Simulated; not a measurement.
# How long does HSE06 take for In31H2O48?

The system is a supercell of composition In31H2O48 with a charge of −1 per cell. A run at the HSE06 level (81 atoms, 1×1×1 k mesh) took 14 s, on one NVIDIA H100 GPU and 4 threads of an AMD EPYC 7R13 (Zen 3), building on an earlier run. Every run below took under a minute.

Cell: 81 atoms, edges of 10.289 Å, angles of 90°, 13.45 Å³ per atom. Single points with forces, run with an electronic-structure code. Settings: a 1×1×1 k mesh; no spin polarisation. Each one ran with one NVIDIA H100 GPU and 4 threads of an AMD EPYC 7R13 (Zen 3).
- PBE (plane waves to 420 eV with PAW (an earlier set); started from an earlier run): 3.1 s; gap 0.64 eV, largest force 0.014 eV/Å
- r²SCAN (plane waves to 500 eV with PAW (an earlier set)): 3.6 s; gap 1.13 eV, largest force 0.414 eV/Å
- HSE06 (plane waves to 420 eV with PAW (an earlier set); started from an earlier run; also populations and analysis of states): 14 s; gap 2.16 eV, largest force 0.598 eV/Å

No ratio to PBE is drawn for r²SCAN or HSE06, since the runs differ in settings. From PBE to HSE06 the gap goes from 0.64 to 2.16 eV.

Times are wall-clock times, each measured once on a host shared with other jobs, which makes it rough. Other jobs may have used the GPU too. The times of the program are those of a development build of December 2026. Gaps lie between the cell's highest filled and lowest empty level on the k mesh. Results belong to these settings; their convergence is not shown here.
